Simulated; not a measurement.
C5H4N2 at 3 levels of theory: results, times and hardware

C5H4N2 (SMILES N#Cn1cccc1) has 11 atoms, and is taken here as neutral and with spin multiplicity 1. A run at the CCSD(T)/def2-SVP level (118 basis functions) needed 21 s, on 2 threads of an Arm Neoverse V1. Every run below took under a minute.

Neighbour distances: C–N 1.17 to 1.40 Å, C–C 1.37 to 1.43 Å, C–H 1.09 Å. Single points, run with an electronic-structure code. Each one ran with 2 threads of an Arm Neoverse V1.

Method   Basis                       Energy (hartree)  Correlation energy (hartree)  Wall time  Notes
MP2      def2-TZVPP (273 functions)  −301.79760        −1.16665                      9.9 s      7 frozen orbitals
CCSD(T)  def2-SVP (118 functions)    −301.32749        −1.03299                      21 s       7 frozen orbitals

No cost ratio is given, since the runs differ in settings.

Another geometry was used too. Neighbour distances: C–N 1.15 to 1.38 Å, C–C 1.36 to 1.42 Å, C–H 1.07 Å. Single point, run with an electronic-structure code. Settings: def2-SVP (118 functions); no search from other starts. r²SCAN-D4 took 2.4 s on 2 threads of an Arm Neoverse V1. Result: energy −301.99547 hartree, HOMO–LUMO gap 4.93 eV.

The CCSD(T)/def2-SVP run was launched with:
    dft run input.yaml --threads 2 --pin off --max-ram 5220MiB --events-out events.jsonl --progress --plain --runs-dir runs

Times are wall-clock times, each measured once on a host shared with other jobs, which makes it rough. The times of the program are those of a development build of December 2026. Unless noted, its times include a search for a lower state from other starts. Results belong to these settings; their convergence is not shown here.
